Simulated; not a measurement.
# How long does r²SCAN take for OsSb2?

The system is a crystal of composition OsSb2. A relaxation of cell and atoms at the r²SCAN+rVV10 level (9 atoms, 6×4×4 k mesh) took 4.0 min, on 4 threads of an Arm Neoverse V1. Every run below took under five minutes.

Starting cell: 9 atoms, space group P-3, edges of 4.214, 7.089 and 7.089 Å, angles of 60°, 90° and 90°, 20.38 Å³ per atom. Relaxation of cell and atoms, computed with an electronic-structure code. Further output: fields on a grid. Settings: plane waves to 500 eV with PAW; a 6×4×4 k mesh; no spin polarisation. r²SCAN+rVV10 took 4.0 min on 4 threads of an Arm Neoverse V1. Result: relaxed volume 20.52 Å³/atom, no gap.

Starting cell: 9 atoms, edges of 4.335, 7.206 and 7.206 Å, angles of 60.1°, 90° and 90°, 21.68 Å³ per atom. Relaxation of cell and atoms, computed with an electronic-structure code. Settings: plane waves to 420 eV with PAW; a 6×4×4 k mesh; no spin polarisation. PBEsol took 3.6 min on 4 threads of an Arm Neoverse V1. Result: relaxed volume 20.38 Å³/atom, no gap.

The r²SCAN+rVV10 run was launched with `dft run input.yaml --threads 4 --pin off --max-ram 4608MiB --backend cpu --events-out ev --progress --plain --runs-dir out`.

Each time is the wall time of a single run on a shared host, where other jobs can slow it. The program was a development build of December 2026, and later builds may differ in speed. Results belong to these settings; their convergence is not shown here.
